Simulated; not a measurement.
TiMo22S48 at 2 levels of theory: results, times and hardware

The system is a supercell of composition TiMo22S48 with a charge of −4 per cell. A run at the HSE06 level (71 atoms, 1×1×1 shifted k mesh) took 21 s, on one NVIDIA H100 GPU and 4 threads of an AMD EPYC 7R13 (Zen 3).

Cell: 71 atoms, edges of 10.816, 10.816 and 12.083 Å, angles of 90°, 90° and 120°, 17.24 Å³ per atom. Single points with forces, run with an electronic-structure code. Settings: a 1×1×1 shifted k mesh; no spin polarisation. Each one ran with one NVIDIA H100 GPU and 4 threads of an AMD EPYC 7R13 (Zen 3).

Method  Basis                         Gap (eV)  Largest force (eV/Å)  Wall time
r²SCAN  PAW (an earlier set), 500 eV  0.25      0.228                 4.1 s
HSE06   PAW (an earlier set), 420 eV  0.63      0.582                 21 s

No ratio is drawn from the two times, since the runs differ in settings.

Each time is the wall time of a single run on a shared host, where other jobs can slow it. Other jobs may have used the GPU too. The program was a development build of December 2026, and later builds may differ in speed. Gaps lie between the cell's highest filled and lowest empty level on the k mesh. Results belong to these settings; their convergence is not shown here.
